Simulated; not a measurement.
# What PBE and HSE06 cost for In3SbN2

The system is a crystal of composition In3SbN2. A run at the HSE06 level (6 atoms, 4×4×4 k mesh) took 57 s, on 4 threads of an Arm Neoverse V1.

Cell: 6 atoms, space group I-4m2, edges of 9.148 Å, angles of 156.1°, 156.1° and 34.1°, 20.93 Å³ per atom. Single points with forces and stress, computed with an electronic-structure code. Settings: no spin polarisation.
- PBE (plane waves to 420 eV with PAW; 6×6×6 mesh; also fields on a grid): 6.8 s on 4 threads of an Arm Neoverse V1; no gap, pressure 2.6 GPa, largest force 0.252 eV/Å
- r²SCAN (plane waves to 500 eV with PAW; 10×10×10 mesh; also bands on a path and fields on a grid): 32 s on 4 threads of an Arm Neoverse V2; no gap, pressure 0.0 GPa, largest force 0.086 eV/Å
- HSE06 (plane waves to 420 eV with PAW; 4×4×4 mesh): 57 s on 4 threads of an Arm Neoverse V1; no gap, pressure −0.4 GPa, largest force 0.685 eV/Å

No ratio to PBE is drawn for r²SCAN or HSE06, since the runs differ in hardware or settings.

Starting cell: 6 atoms, space group I-4m2, edges of 9.338 Å, angles of 156.5°, 156.5° and 33.5°, 21.62 Å³ per atom. Relaxation of cell and atoms, computed with an electronic-structure code. Further output: fields on a grid. Settings: plane waves to 500 eV with PAW; an 8×8×8 k mesh; no spin polarisation. r²SCAN took 72 s on 4 threads of an Arm Neoverse V2. Result: relaxed volume 20.93 Å³/atom, no gap.

The HSE06 run was launched with `dft run input.yaml --threads 4 --pin off --max-ram 4608MiB --backend cpu --events-out ev --progress --plain --runs-dir out`.

Each time is the wall time of a single run on a host shared with other jobs, which makes it rough. The program was a development build of December 2026, and later builds may differ in speed. The 4×4×4 mesh is coarse, and a denser one would cost more. Results belong to these settings; their convergence is not shown here.
